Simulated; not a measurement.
CH6InSi2 at 2 levels of theory: results, times and hardware

CH6InSi2 has 10 atoms, and is taken here with a charge of +1 and with spin multiplicity 1. A run at the r²SCAN-D4/def2-SVP level (106 basis functions) needed 2.9 s, on 2 threads of an Intel Xeon Platinum 8259CL (Cascade Lake).

Neighbour distances include: In–C 2.48 Å, Si–Si 2.36 Å, Si–C 1.86 Å, Si–H 1.47 to 1.48 Å. Single points, run with an electronic-structure code. Each one ran with 2 threads of an Intel Xeon Platinum 8259CL (Cascade Lake).

Method     Basis                     Energy (hartree)  HOMO–LUMO gap (eV)  Wall time  Notes
r²SCAN-D4  def2-SVP (106 functions)  −810.29332        0.47                2.9 s      no search from other starts; core potential
HF         STO-3G (56 functions)     −6294.74533       –                   0.83 s

No cost ratio is given, since the runs differ in settings.

The r²SCAN-D4/def2-SVP run was launched with:
    dft run input.yaml --threads 2 --pin off --max-ram 4350MiB --events-out events.jsonl --progress --plain --runs-dir runs

Times are wall-clock times, each measured once on a host shared with other jobs, which makes it rough. The times of the program are those of a development build of December 2026. Unless noted, its times include a search for a lower state from other starts. The results hold for the settings shown, and need not be converged.
